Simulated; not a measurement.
# CH2FSi: results and run times by method

CH2FSi has 5 atoms, and is taken here as neutral and with spin multiplicity 2. A run at the CCSD(T)/def2-TZVPP level (132 basis functions) finished in 30 s, on 2 threads of an Arm Neoverse V2. Every run below took under a minute.

Neighbour distances: Si–C 1.68 Å, F–H 0.92 Å, C–H 1.08 Å. No bond of normal length joins CHSi and HF, which come within 2.81 Å. Single points, computed with an electronic-structure code. Settings: def2-TZVPP (132 functions); unrestricted. Each run used 2 threads of an Arm Neoverse V2.
- PBE-D4: 3.4 s; energy −428.27103 hartree
- r²SCAN-D4: 8.0 s; energy −428.46963 hartree
- B3LYP-D4: 4.5 s; energy −428.59356 hartree
- PBE0-D4: 5.5 s; energy −428.29639 hartree
- ωB97M-V: 16 s; energy −428.50266 hartree
- CCSD(T) (7 frozen orbitals): 30 s; energy −427.88307 hartree, correlation energy −0.54070 hartree

No ratio to PBE-D4 is drawn for the higher levels, because of different settings or searches for a lower state. ⟨S²⟩ of the unrestricted determinant reaches 1.09, against 0.75 for a pure spin state. The T1 diagnostic reaches 0.052, so coupled cluster is less dependable here than usual.

The CCSD(T) run was launched with `dft run in.yaml --threads 2 --pin off --events-out ev --progress --plain --max-ram 4352MiB`.

Each time is the wall time of a single run on a host shared with other jobs, which makes it rough. The times of the program are those of a development build of December 2026. Unless noted, its times include a search for a lower state from other starts. Results belong to these settings; their convergence is not shown here.
